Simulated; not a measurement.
# Timings for GaSi2H6Cl: HF and r²SCAN

GaSi2H6Cl (SMILES [SiH3][GaH-]1[SiH2][Cl+]1) has 10 atoms, and is taken here as neutral and with spin multiplicity 1. A run at the r²SCAN-D4/def2-SVP level (116 basis functions) needed 1.6 s, on 2 threads of an Intel Xeon 6975P-C (Granite Rapids). Every run below took under ten seconds.

Neighbour distances include: Ga–Cl 2.29 Å, Ga–Si 2.39 to 2.44 Å, Si–Cl 2.39 Å, Ga–H 1.62 Å. Single points, computed with an electronic-structure code. Each run used 2 threads of an Intel Xeon 6975P-C (Granite Rapids).
- r²SCAN-D4 (def2-SVP, 116 functions; no search from other starts): 1.6 s; energy −2966.99211 hartree, HOMO–LUMO gap 3.91 eV
- HF (STO-3G, 51 functions): 0.24 s; energy −2930.20052 hartree

No ratio is drawn from the two times, since the runs differ in settings.

The r²SCAN-D4/def2-SVP run was launched with `dft run input.yaml --threads 2 --pin off --max-ram 4350MiB --events-out events.jsonl --progress --plain --runs-dir runs`.

Times are wall-clock times, each measured once on a shared host, where other jobs can slow it. The program was a development build of December 2026, and later builds may differ in speed. Unless noted, its times include a search for a lower state from other starts. The results hold for the settings shown, and need not be converged.
